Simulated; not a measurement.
# SiH2Br at 6 levels of theory: results, times and hardware

SiH2Br has 4 atoms, and is taken here with a charge of −1 and with spin multiplicity 1. A run at the CCSD(T)/def2-TZVPPD level (139 basis functions) took 16 s, on 2 threads of an Intel Xeon 6975P-C (Granite Rapids). Every run below took under a minute.

Neighbour distances: Si–Br 2.27 Å, Si–H 1.54 Å. No bond of normal length joins SiHBr and H, which come within 2.15 Å. Single points, computed with an electronic-structure code. Settings: def2-TZVPPD (139 functions). Each run used 2 threads of an Intel Xeon 6975P-C (Granite Rapids).

| Method | Energy (hartree) | Correlation energy (hartree) | HOMO–LUMO gap (eV) | Wall time | Notes |
| --- | --- | --- | --- | --- | --- |
| PBE-D4 | −2864.26975 | – | – | 1.8 s |  |
| r²SCAN-D4 | −2864.75190 | – | – | 3.3 s |  |
| B3LYP-D4 | −2864.85458 | – | – | 2.0 s |  |
| PBE0-D4 | −2864.37070 | – | 2.04 | 2.0 s |  |
| ωB97M-V | −2864.60729 | – | – | 6.0 s |  |
| CCSD(T) | −2862.89816 | −0.49944 | – | 16 s | 14 frozen orbitals |

With matching settings and hardware, r²SCAN-D4 took about 1.8 times as long as PBE-D4, ωB97M-V about 3.3 times and CCSD(T) about 8.6 times. The T1 diagnostic reaches 0.058, so coupled cluster is less dependable here than usual.

The CCSD(T) run was launched with `dft run in.yaml --threads 2 --pin off --events-out ev --progress --plain --max-ram 4352MiB`.

Times are wall-clock times, each measured once on a shared host, where other jobs can slow it. The program was a development build of December 2026, and later builds may differ in speed. Unless noted, its times include a search for a lower state from other starts. The results hold for the settings shown, and need not be converged.
